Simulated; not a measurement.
How long does HSE06 take for InGa14N15?

The system is an interface cell of composition InGa14N15. A run at the HSE06 level (30 atoms, 4×4×1 k mesh) finished in 13 s, on one NVIDIA GB200 GPU and 8 threads of an Arm Neoverse V2. Every run below took under a minute.

Cell: 30 atoms, edges of 3.181, 3.181 and 39.437 Å, angles of 90°, 90° and 120°. Single point with forces, populations and analysis of states, run with an electronic-structure code. Settings: plane waves to 420 eV with PAW; a 4×4×1 k mesh; no spin polarisation. HSE06 took 13 s on one NVIDIA GB200 GPU and 8 threads of an Arm Neoverse V2. Result: gap 1.91 eV, largest force 0.228 eV/Å.

Another structure of this composition, at the start: 30 atoms, edges of 3.181, 3.181 and 39.449 Å, angles of 90°, 90° and 120°. Relaxation of the atoms and part of the cell, computed with an electronic-structure code. Further output: populations. Settings: plane waves to 420 eV with PAW; a 6×6×1 k mesh; no spin polarisation. PBEsol took 5.9 s on one NVIDIA GB200 GPU and 8 threads of an Arm Neoverse V2. Result: gap 0.75 eV.

The HSE06 run was launched with:
    dft run in.yaml --threads 8 --pin off --max-ram 118750MiB --runs-dir r --events-out ev --progress --plain --backend cuda --devices 0, --max-vram 170GiB

Times are wall-clock times, each measured once on a host shared with other jobs, which makes it rough. Other jobs may have used the GPU too. The times of the program are those of a development build of December 2026. Gaps lie between the cell's highest filled and lowest empty level on the k mesh. Results belong to these settings; their convergence is not shown here.
